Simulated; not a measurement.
# How long does r²SCAN take for C2H5AlGa?

C2H5AlGa has 9 atoms, and is taken here as neutral and with spin multiplicity 2. A run at the r²SCAN-D4/def2-SVP level (103 basis functions) finished in 4.2 s, on 2 threads of an Intel Xeon Platinum 8488C (Sapphire Rapids).

Neighbour distances include: Ga–C 2.29 Å, Al–C 1.98 Å, C–C 1.33 Å, Al–H 1.55 Å. No bond of normal length joins C2H4AlGa and H, which come within 1.96 Å. Single points, run with an electronic-structure code. Settings: unrestricted. Each one ran with 2 threads of an Intel Xeon Platinum 8488C (Sapphire Rapids).

| Method | Basis | Energy (hartree) | Wall time | Notes |
| --- | --- | --- | --- | --- |
| r²SCAN-D4 | def2-SVP (103 functions) | −2245.90715 | 4.2 s | no search from other starts |
| HF | STO-3G (42 functions) | −2217.57072 | 8.1 s |  |

No ratio is drawn from the two times, since the runs differ in settings. ⟨S²⟩ of the unrestricted determinant reaches 1.43, against 0.75 for a pure spin state.

The r²SCAN-D4/def2-SVP run was launched with `dft run input.yaml --threads 2 --pin off --max-ram 4350MiB --events-out events.jsonl --progress --plain --runs-dir runs`.

Times are wall-clock times, each measured once on a shared host, where other jobs can slow it. The program was a development build of December 2026, and later builds may differ in speed. Unless noted, its times include a search for a lower state from other starts. The results hold for the settings shown, and need not be converged.
